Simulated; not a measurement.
# The cost of calculations on GeH3O2Cl3

GeH3O2Cl3 has 9 atoms, and is taken here as neutral and with spin multiplicity 1. A geometry optimisation at the PBE0/def2-SVP level (129 basis functions) finished in 42 s, on 4 threads of an Arm Neoverse V1. Every run below took under a minute.

Neighbour distances at the start: Ge–Cl 2.13 Å, Ge–O 1.74 to 1.77 Å, Cl–H 1.33 Å, O–H 0.96 to 0.97 Å. No bond of normal length joins GeH2O2Cl2 and HCl, which come within 2.20 Å. Geometry optimisation, computed with an electronic-structure code. Settings: def2-SVP (129 functions). PBE0 took 42 s on 4 threads of an Arm Neoverse V1. Result: energy −3608.32211 hartree, dipole 2.50 D.

Neighbour distances at the start: Ge–Cl 2.12 Å, Ge–O 1.74 to 1.76 Å, Cl–H 1.32 Å, O–H 0.95 Å. No bond of normal length joins GeH2O2Cl2 and HCl, which come within 2.21 Å. Geometry optimisation, computed with an electronic-structure code. Settings: def2-SVP (129 functions). HF took 41 s on 4 threads of an Arm Neoverse V1. Result: energy −3604.67407 hartree, dipole 4.36 D.

The PBE0 run was launched with `dft run input.yaml --threads 4 --pin off --max-ram 5120MiB --backend cpu --events-out ev --progress --plain --runs-dir out`.

Each time is the wall time of a single run on a shared host, where other jobs can slow it. The program was a development build of December 2026, and later builds may differ in speed. Unless noted, its times include a search for a lower state from other starts. The results hold for the settings shown, and need not be converged.
